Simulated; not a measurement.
# The cost of calculations on C32H26S2

C32H26S2 has 60 atoms, and is taken here with a charge of −1 and with spin multiplicity 2. A run at the PBE0-D4/def2-SVP level (614 basis functions) took 12 s, on one NVIDIA H100 GPU and 2 threads of an AMD EPYC 7R13 (Zen 3). Every run below took under a minute.

Neighbour distances: C–S 1.76 to 1.77 Å, C–C 1.36 to 1.46 Å, S–H 1.36 Å, C–H 1.10 Å. Single points, computed with an electronic-structure code. Settings: def2-SVP (614 functions); unrestricted; no search from other starts; density fitting. Hardware for each run: one NVIDIA H100 GPU and 2 threads of an AMD EPYC 7R13 (Zen 3).
- PBE-D4 (started from an earlier run): 7.0 s; energy −2028.50828 hartree
- PBE0-D4: 12 s; energy −2028.67133 hartree

No ratio is drawn from the two times, since the runs differ in settings.

The PBE0-D4 run was launched with `dft run in.yaml --threads 2 --pin off --events-out ev --progress --plain --max-ram 20480MiB --backend cuda --devices 0, --max-vram 18GiB`.

Times are wall-clock times, each measured once on a shared host, where other jobs can slow it. Other jobs may have used the GPU too. The program was a development build of December 2026, and later builds may differ in speed. The results hold for the settings shown, and need not be converged.
